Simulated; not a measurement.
# Timings for AlSiNH4O: r²SCAN and PBE0

AlSiNH4O has 8 atoms, and is taken here as neutral and with spin multiplicity 3, which need not be its ground state. A run at the PBE0/def2-TZVPD level (199 basis functions) needed 87 s, on 2 threads of an Intel Xeon at 2.5 GHz (Skylake/Cascade Lake).

Neighbour distances include: Al–Si 2.47 Å, Si–O 1.68 Å, Al–O 1.75 Å, Si–N 1.76 Å. Single point, run with an electronic-structure code. Settings: def2-TZVPD (199 functions); unrestricted. PBE0 took 87 s on 2 threads of an Intel Xeon at 2.5 GHz (Skylake/Cascade Lake). Result: energy −663.92928 hartree.

Another geometry was used too. Neighbour distances include: Al–Si 2.48 Å, Si–O 1.67 Å, Al–O 1.72 Å, Si–N 1.77 Å. Single point, run with an electronic-structure code. Settings: def2-SVP (84 functions); unrestricted; no search from other starts. r²SCAN-D4 took 5.1 s on 2 threads of an Intel Xeon at 2.5 GHz (Skylake/Cascade Lake). Result: energy −663.84040 hartree.

The PBE0/def2-TZVPD run was launched with `dft run input.yaml --threads 2 --pin off --max-ram 4350MiB --events-out events.jsonl --progress --plain --runs-dir runs`.

Each time is the wall time of a single run on a host shared with other jobs, which makes it rough. The program was a development build of December 2026, and later builds may differ in speed. Unless noted, its times include a search for a lower state from other starts. The results hold for the settings shown, and need not be converged.
